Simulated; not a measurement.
# What PBEsol and HSE06 cost for Zr3SnO8

The system is a crystal of composition Zr3SnO8. A run at the HSE06 level (12 atoms, 4×4×4 k mesh) took 36 s, on 8 threads of an AMD EPYC 7R43 (Zen 3).

Cell: 12 atoms, space group Pm-3m, edges of 5.074 Å, angles of 90°, 10.89 Å³ per atom. Single points with forces and stress, run with an electronic-structure code. Settings: no spin polarisation.
- PBEsol (plane waves to 420 eV with PAW (an earlier set); 4×4×4 mesh): 6.0 s on 3 threads of an Intel Xeon at 2.3 GHz; gap 0.39 eV, pressure 0.0 GPa, largest force 0.004 eV/Å
- r²SCAN (plane waves to 500 eV with PAW (an earlier set); 8×8×8 mesh): 2.6 s on 8 threads of an Intel Xeon Gold 6455B (Sapphire Rapids); gap 1.07 eV, pressure 2.3 GPa, largest force 0.167 eV/Å
- HSE06 (plane waves to 420 eV with PAW (an earlier set); 4×4×4 mesh): 36 s on 8 threads of an AMD EPYC 7R43 (Zen 3); gap 1.95 eV, pressure −0.6 GPa, largest force 0.144 eV/Å

No ratio to PBEsol is drawn for r²SCAN or HSE06, since the runs differ in hardware and settings. From PBEsol to HSE06 the gap goes from 0.39 to 1.95 eV.

Starting cell: 12 atoms, space group Pm-3m, edges of 5.062 Å, angles of 90°, 10.81 Å³ per atom. Relaxations of cell and atoms, run with an electronic-structure code. Settings: no spin polarisation.
- PBEsol (plane waves to 420 eV with PAW (an earlier set); 8×8×8 mesh): 10 s on 8 threads of an Intel Xeon 6975P-C (Granite Rapids); relaxed volume 10.89 Å³/atom, gap 0.39 eV
- r²SCAN (plane waves to 500 eV with PAW (an earlier set); 6×6×6 mesh): 17 s on 8 threads of an Intel Xeon Platinum 8259CL (Cascade Lake); relaxed volume 10.98 Å³/atom, gap 1.05 eV

No ratio is drawn from the two times, since the runs differ in hardware and settings.

The HSE06 run was launched with `dft run input.yaml --threads 8 --pin off --max-ram 22528MiB --backend cpu --events-out ev --progress --plain --runs-dir out`.

Times are wall-clock times, each measured once on a shared host, where other jobs can slow it. The times of the program are those of a development build of December 2026. Gaps are read on the k mesh, which can miss the band edges. Results belong to these settings; their convergence is not shown here.
